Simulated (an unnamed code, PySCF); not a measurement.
# The cost of calculations on C4H11PSSi

C4H11PSSi (SMILES P[SiH]1CCSCC1) has 18 atoms, and is taken here as neutral and with spin multiplicity 1. A run at the CCSD(T)/def2-SVP level (165 basis functions) finished in 73 s in the unnamed code, on 4 threads of an Arm Neoverse N1.

Neighbour distances include: Si–P 2.27 Å, C–S 1.82 Å, Si–C 1.89 Å, C–C 1.53 Å. Single points, computed with the unnamed code. Hardware for each run: 4 threads of an Arm Neoverse N1.

| Method | Basis | Energy (hartree) | Correlation energy (hartree) | Wall time | Notes |
| --- | --- | --- | --- | --- | --- |
| MP2 | def2-TZVPP (404 functions) | −1186.32812 | −1.14622 | 27 s | 19 frozen orbitals |
| CCSD(T) | def2-SVP (165 functions) | −1185.69455 | −1.04349 | 73 s | 19 frozen orbitals |

No cost ratio is given, since the runs differ in settings.

Another geometry was used too. Neighbour distances include: Si–P 2.25 Å, C–S 1.82 Å, Si–C 1.91 Å, C–C 1.52 Å. NMR calculation, run with PySCF 2.14.0 (with in-house routines). Settings: pcSseg-1 (195 functions); density fitting; B3LYP. Result: mean C shielding 150.3 ppm, mean H shielding 29.82 ppm, HOMO–LUMO gap 6.51 eV.

Neighbour distances include: Si–P 2.25 Å, C–S 1.82 Å, Si–C 1.91 Å, C–C 1.52 Å. Single point, computed with the unnamed code. Settings: def2-SVP (165 functions); no search from other starts. r²SCAN-D4 took 5.1 s on 4 threads of an Arm Neoverse N1. Result: energy −1187.48880 hartree.

The CCSD(T)/def2-SVP run was launched with `dft run input.yaml --threads 4 --pin off --max-ram 7830MiB --events-out events.jsonl --progress --plain --runs-dir runs`.

Times are wall-clock times, each measured once on a host shared with other jobs, which makes it rough. The unnamed code was a development build of December 2026, and later builds may differ in speed. Unless noted, its times include a search for a lower state from other starts. The results hold for the settings shown, and need not be converged.
